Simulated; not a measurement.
The cost of calculations on Sb5S2

The system is a crystal of composition Sb5S2. A run at the r²SCAN level (14 atoms, 8×8×2 k mesh) finished in 1.8 min, on 1 thread of an Intel Xeon 6975P-C (Granite Rapids). Every run below took under ten minutes.

Cell: 14 atoms, space group P2_1/m, edges of 4.469, 4.118 and 21.276 Å, angles of 90°, 95° and 90°, 27.86 Å³ per atom. Single points with forces and stress, computed with an electronic-structure code. Settings: an 8×8×2 k mesh; no spin polarisation. Each run used 1 thread of an Intel Xeon 6975P-C (Granite Rapids).

Method  Basis        Gap (eV)  Pressure (GPa)  Largest force (eV/Å)  Wall time  Notes
PBE     PAW, 420 eV  none      0.0             0.004                 4.9 min    also bands on a path, DOS, populations and fields on a grid
r²SCAN  PAW, 500 eV  none      −1.1            0.235                 1.8 min

No ratio is drawn from the two times, since the runs differ in settings.

The r²SCAN run was launched with:
    dft run input.yaml --threads 1 --pin off --max-ram 2560MiB --backend cpu --events-out ev --progress --plain --runs-dir out

Times are wall-clock times, each measured once on a shared host, where other jobs can slow it. The times of the program are those of a development build of December 2026. The results hold for the settings shown, and need not be converged.
